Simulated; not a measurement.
The cost of calculations on Li19

Li19 has 19 atoms, and is taken here with a charge of +1 and with spin multiplicity 1. A run at the CCSD(T)/def2-SVP level (171 basis functions) finished in 3.1 min, on 4 threads of an Arm Neoverse V2, building on an earlier run. Every run below took under five minutes.

Neighbour distances: Li–Li 2.63 to 3.19 Å. Single points, run with an electronic-structure code. Settings: no search from other starts. Each run used 4 threads of an Arm Neoverse V2.

Method   Basis                      Energy (hartree)  Correlation energy (hartree)  HOMO–LUMO gap (eV)  Wall time  Notes
PBE      def2-SVP (171 functions)   −142.28636        –                             0.40                6.0 s      started from an earlier run
r²SCAN   def2-TZVP (266 functions)  −142.71883        –                             0.48                13 s       started from an earlier run
HF       STO-3G (95 functions)      −139.33729        –                             3.92                0.80 s
B3LYP    def2-TZVP (266 functions)  −142.89181        –                             1.07                9.5 s      started from an earlier run
HSE06    def2-TZVP (266 functions)  −142.45783        –                             0.62                9.0 s      started from an earlier run
PBE0     def2-SVP (171 functions)   −142.35612        –                             1.23                6.5 s      started from an earlier run
MP2      def2-TZVP (266 functions)  −142.29714        −0.91672                      –                   10 s       no frozen orbitals; started from an earlier run
CCSD(T)  def2-SVP (171 functions)   −141.70839        −0.46366                      –                   3.1 min    no frozen orbitals; started from an earlier run

No ratio to PBE/def2-SVP is drawn for the higher levels, because of different settings or a start from an earlier run.

The CCSD(T)/def2-SVP run was launched with:
    dft run in.yaml --threads 4 --pin off --events-out ev --progress --plain --max-ram 4787MiB

Times are wall-clock times, each measured once on a shared host, where other jobs can slow it. The times of the program are those of a development build of December 2026. Results belong to these settings; their convergence is not shown here.
